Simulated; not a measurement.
# The cost of calculations on CHNSi

CHNSi (SMILES N=C=[Si]) has 4 atoms, and is taken here as neutral and with spin multiplicity 3, which need not be its ground state. A run at the r²SCAN-D4/def2-SVP level (51 basis functions) needed 2.1 s, on 1 thread of an Arm Neoverse V1. Every run below took under ten seconds.

Neighbour distances: Si–C 1.78 Å, C–N 1.24 Å, N–H 1.01 Å. Single points, computed with an electronic-structure code. Settings: unrestricted. Each run used 1 thread of an Arm Neoverse V1.
- r²SCAN-D4 (def2-SVP, 51 functions; no search from other starts): 2.1 s; energy −382.59141 hartree
- HF (STO-3G, 20 functions): 0.16 s; energy −377.16231 hartree

No ratio is drawn from the two times, since the runs differ in settings.

The r²SCAN-D4/def2-SVP run was launched with `dft run input.yaml --threads 1 --pin off --max-ram 2610MiB --events-out events.jsonl --progress --plain --runs-dir runs`.

Each time is the wall time of a single run on a host shared with other jobs, which makes it rough. The program was a development build of December 2026, and later builds may differ in speed. Unless noted, its times include a search for a lower state from other starts. The results hold for the settings shown, and need not be converged.
